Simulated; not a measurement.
# How long does r²SCAN take for Li2MnO2?

The system is a crystal of composition Li2MnO2. A relaxation of cell and atoms at the r²SCAN level (10 atoms, 8×8×6 k mesh) took 9.1 min, on 2 threads of an Intel Xeon Platinum 8259CL (Cascade Lake).

Starting cell: 10 atoms, space group Immm, edges of 5.564, 5.564 and 4.741 Å, angles of 94.4°, 94.4° and 129.6°, 11.13 Å³ per atom. Relaxations of cell and atoms, computed with an electronic-structure code. Further output: populations. Settings: spin-polarised.

| Method | Basis | k mesh | Relaxed volume (Å³/atom) | Gap (eV) | Net moment (μB) | Wall time | Hardware |
| --- | --- | --- | --- | --- | --- | --- | --- |
| PBEsol | PAW, 420 eV | 4×4×4 | 9.61 | none | 6.00 | 2.2 min | 1 thread, virtual AMD Turin (Zen 5) |
| r²SCAN | PAW, 500 eV | 8×8×6 | 10.48 | 0.24 | 0.00 | 9.1 min | 2 threads, Intel Xeon Platinum 8259CL (Cascade Lake) |

No cost ratio is given, since the runs differ in hardware and settings.

The r²SCAN run was launched with `dft run input.yaml --threads 2 --pin off --max-ram 5120MiB --backend cpu --events-out ev --progress --plain --runs-dir out`.

Each time is the wall time of a single run on a shared host, where other jobs can slow it. The program was a development build of December 2026, and later builds may differ in speed. With spin, its times can include a search for a lower state. Gaps are read on the k mesh, which can miss the band edges. Some runs may not have reached the lowest state. Results belong to these settings; their convergence is not shown here.
